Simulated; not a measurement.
# What PBE and CCSDT(Q) cost for AlBN

AlBN has 3 atoms, and is taken here as neutral and with spin multiplicity 4, which need not be its ground state. A run at the CCSDT(Q)/cc-pVTZ level (94 basis functions) finished in 65 s, on one NVIDIA H100 GPU and 2 threads of an AMD EPYC 7R13 (Zen 3). Every run below took under five minutes.

Neighbour distances: Al–B 2.04 Å, B–N 1.33 Å. Single points, computed with an electronic-structure code. Settings: cc-pVTZ (94 functions).

| Method | Energy (hartree) | Correlation energy (hartree) | Dipole (D) | Wall time | Hardware | Notes |
| --- | --- | --- | --- | --- | --- | --- |
| PBE | −321.63423 | – | – | 5.5 s | 1 × NVIDIA H100 + 2 threads, AMD EPYC 7R13 (Zen 3) | unrestricted |
| r²SCAN | −321.80301 | – | 4.19 | 15 s | 1 × NVIDIA H100 + 2 threads, AMD EPYC 7R13 (Zen 3) | unrestricted; also forces |
| HF | −320.94637 | – | – | 7.5 s | 1 thread, AMD EPYC 7R13 (Zen 3) | unrestricted |
| B3LYP | −321.89313 | – | – | 7.5 s | 1 × NVIDIA H100 + 2 threads, AMD EPYC 7R13 (Zen 3) | unrestricted |
| BHLYP | −321.83073 | – | – | 7.0 s | 1 × NVIDIA H100 + 2 threads, AMD EPYC 7R13 (Zen 3) | unrestricted |
| PBE0 | −321.65789 | – | 4.22 | 9.5 s | 1 × NVIDIA H100 + 2 threads, AMD EPYC 7R13 (Zen 3) | unrestricted; also forces |
| B2PLYP | −321.68757 | – | – | 16 s | 1 × NVIDIA H100 + 2 threads, AMD EPYC 7R13 (Zen 3) | 7 frozen orbitals; unrestricted |
| RPA@PBE | −321.42446 | −0.51529 | – | 21 s | 1 × NVIDIA H100 + 2 threads, AMD EPYC 7R13 (Zen 3) | 7 frozen orbitals; unrestricted |
| CCSD(T) | −321.25885 | −0.31883 | – | 8.0 s | 1 × NVIDIA H100 + 2 threads, AMD EPYC 7R13 (Zen 3) | 7 frozen orbitals; restricted open-shell; also forces |
| CCSDT(Q) | −321.26453 | −0.31815 | – | 65 s | 1 × NVIDIA H100 + 2 threads, AMD EPYC 7R13 (Zen 3) | 7 frozen orbitals; unrestricted |

No ratio to PBE is drawn for the higher levels, because of different settings or searches for a lower state. ⟨S²⟩ of the unrestricted determinant reaches 3.90, against 3.75 for a pure spin state. The T1 diagnostic reaches 0.059, so coupled cluster is less dependable here than usual. A busy host probably lengthened the run of PBE.

The CCSDT(Q) run was launched with `dft run in.yaml --threads 2 --pin off --events-out ev --progress --plain --max-ram 16896MiB --backend cuda --devices 0, --max-vram 18GiB`.

Times are wall-clock times, each measured once on a host shared with other jobs, which makes it rough. Other jobs may have used the GPU too. The times of the program are those of a development build of December 2026. Unless noted, its times include a search for a lower state from other starts. Results belong to these settings; their convergence is not shown here.
